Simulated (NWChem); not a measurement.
# The cost of calculations on C5H10

C5H10 has 15 atoms, and is taken here with a charge of +1 and with spin multiplicity 2. A run at the B3LYP/6-31G* level (95 basis functions) took 46 s in NWChem, on 1 thread of an AMD EPYC 7B13 (Zen 3). Every run below took under five minutes.

Neighbour distances: C–C 1.50 to 1.51 Å, C–H 1.08 to 1.09 Å. Single points, run with NWChem 7.3.0. Settings: unrestricted. Hardware for each run: 1 thread of an AMD EPYC 7B13 (Zen 3).

| Method | Basis | Energy (hartree) | Wall time | Notes |
| --- | --- | --- | --- | --- |
| HF | 3-21G (65 functions) | −193.70594 | 44 s |  |
| B3LYP | 6-31G* (95 functions) | −196.17834 | 46 s | Cartesian functions |
| M06-2X | 6-31G* (90 functions) | −196.06064 | 62 s |  |

No ratio to HF/3-21G is drawn for B3LYP/6-31G* or M06-2X/6-31G*, since the runs differ in settings.

The B3LYP/6-31G* run was launched with `nwchem c5h10.nw > c5h10.out`.

Each time is the wall time of a single run on a host shared with other jobs, which makes it rough. Results belong to these settings; their convergence is not shown here.
